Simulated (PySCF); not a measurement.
# C5H7ClO: results and run times by method

C5H7ClO (SMILES ClC1C=COCC1) has 14 atoms, and is taken here as neutral and with spin multiplicity 1. An NMR calculation at the PBE0/pcSseg-1 level (161 basis functions) took 25 s in PySCF, on 1 thread of an Arm Neoverse V1. Every run below took under five minutes.

Neighbour distances: C–Cl 1.82 Å, C–O 1.35 to 1.42 Å, C–C 1.33 to 1.53 Å, C–H 1.08 to 1.10 Å. NMR calculations, run with PySCF 2.14.0 (with in-house routines). Settings: density fitting. Each run used 1 thread of an Arm Neoverse V1.

| Method | Basis | Mean C shielding (ppm) | Mean H shielding (ppm) | HOMO–LUMO gap (eV) | Wall time | Notes |
| --- | --- | --- | --- | --- | --- | --- |
| KT2 | Sadlej pVTZ (239 functions) | 116.8 | 27.28 | 4.45 | 96 s |  |
| PBE0 | pcSseg-1 (161 functions) | 103.5 | 27.55 | 6.71 | 25 s | also field gradients and fields on a grid |

No ratio is drawn from the two times, since the runs differ in settings.

Times are wall-clock times, each measured once on a host shared with other jobs, which makes it rough. Results belong to these settings; their convergence is not shown here.
